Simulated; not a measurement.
# Pb2S4 at 6 levels of theory: results, times and hardware

Pb2S4 has 6 atoms, and is taken here as neutral and with spin multiplicity 1. A run at the CCSD(T)/def2-SVP level (124 basis functions) needed 5.0 s, on 4 threads of an AMD EPYC 9B45 (Zen 5), building on an earlier run. Every run below took under ten seconds.

Neighbour distances: Pb–S 2.66 to 2.75 Å, S–S 2.15 Å. Single points, computed with an electronic-structure code. Settings: no search from other starts; core potential; started from an earlier run. Each run used 4 threads of an AMD EPYC 9B45 (Zen 5).

| Method | Basis | Energy (hartree) | Correlation energy (hartree) | HOMO–LUMO gap (eV) | Dipole (D) | Wall time | Notes |
| --- | --- | --- | --- | --- | --- | --- | --- |
| PBE-D4 | def2-TZVP (248 functions) | −1978.17463 | – | 2.21 | 0.16 | 1.6 s | also forces |
| revPBE-D4 | def2-TZVP (248 functions) | −1978.66761 | – | 2.25 | – | 1.2 s |  |
| r²SCAN-D4 | def2-TZVP (248 functions) | −1978.83764 | – | 2.57 | – | 2.8 s |  |
| PBE0-D4 | def2-TZVP (248 functions) | −1978.21582 | – | 3.88 | – | 2.6 s |  |
| B2PLYP | def2-TZVP (248 functions) | −1977.79389 | – | – | – | 4.1 s | 28 frozen orbitals |
| CCSD(T) | def2-SVP (124 functions) | −1974.19426 | −0.77398 | – | – | 5.0 s | 28 frozen orbitals |

No ratio to PBE-D4/def2-TZVP is drawn for the higher levels, since the runs differ in settings.

The CCSD(T)/def2-SVP run was launched with `dft run in.yaml --threads 4 --pin off --events-out ev --progress --plain --max-ram 4787MiB`.

Times are wall-clock times, each measured once on a shared host, where other jobs can slow it. The program was a development build of December 2026, and later builds may differ in speed. Results belong to these settings; their convergence is not shown here.
